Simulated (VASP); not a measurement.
# What PBE and r²SCAN cost for Cu

The system is a crystal of composition Cu. A relaxation of cell and atoms at the r²SCAN level (3 atoms, 9×9×9 k mesh) needed 77 min in VASP, with 1 MPI rank on an Intel Xeon 6975P-C (Granite Rapids).

Starting cell: 3 atoms, space group R-3m, edges of 6.637 Å, angles of 23.2°, 13.30 Å³ per atom. Relaxations of cell and atoms, computed with VASP 6.6.1. Settings: plane waves to 600 eV with PAW (Cu); a 9×9×9 k mesh; no spin polarisation.

| Method | Relaxed volume (Å³/atom) | Gap (eV) | Wall time | Hardware |
| --- | --- | --- | --- | --- |
| PBE | 12.01 | none | 16 min | 1 MPI rank, Intel Xeon 6975P-C (Granite Rapids) |
| PBEsol | 11.38 | none | 24 min | 1 MPI rank, Intel Xeon |
| r²SCAN | 11.44 | none | 77 min | 1 MPI rank, Intel Xeon 6975P-C (Granite Rapids) |

No ratio to PBE is drawn for r²SCAN, since the runs differ in settings. The cell relaxes to 11.44 Å³ per atom with r²SCAN, against 12.01 with PBE. The time of r²SCAN includes a first step with PBE, which took 3.1 min. A busy host probably lengthened the run of PBE.

Each step of the r²SCAN run was launched with `mpirun -np 1 vasp_std > vasp.out`.

Each time is the wall time of a single run on a host shared with other jobs, which makes it rough. Results belong to these settings; their convergence is not shown here.
